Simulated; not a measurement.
# What PBE and r²SCAN cost for In4S3

The system is a crystal of composition In4S3. A run at the r²SCAN level (7 atoms, 12×12×12 k mesh) finished in 77 s, on 1 thread of an Intel Xeon 6975P-C (Granite Rapids). Every run below took under five minutes.

Starting cell: 7 atoms, space group R-3m, edges of 12.379 Å, angles of 18.4°, 23.49 Å³ per atom. Relaxation of cell and atoms, run with an electronic-structure code. Settings: plane waves to 420 eV with PAW; a 5×5×5 k mesh; no spin polarisation. PBE took 24 s on 1 thread of an Intel Xeon 6975P-C (Granite Rapids). Result: relaxed volume 24.78 Å³/atom, no gap.

Another cell: 7 atoms, space group R-3m, edges of 12.717 Å, angles of 18.1°, 24.82 Å³ per atom. Single point with forces and stress, run with an electronic-structure code. Settings: plane waves to 500 eV with PAW; a 12×12×12 k mesh; no spin polarisation. r²SCAN took 77 s on 1 thread of an Intel Xeon 6975P-C (Granite Rapids). Result: no gap, pressure −1.6 GPa, largest force 0.061 eV/Å.

The r²SCAN run was launched with `dft run input.yaml --threads 1 --pin off --max-ram 2560MiB --backend cpu --events-out ev --progress --plain --runs-dir out`.

Times are wall-clock times, each measured once on a host shared with other jobs, which makes it rough. The program was a development build of December 2026, and later builds may differ in speed. The results hold for the settings shown, and need not be converged.
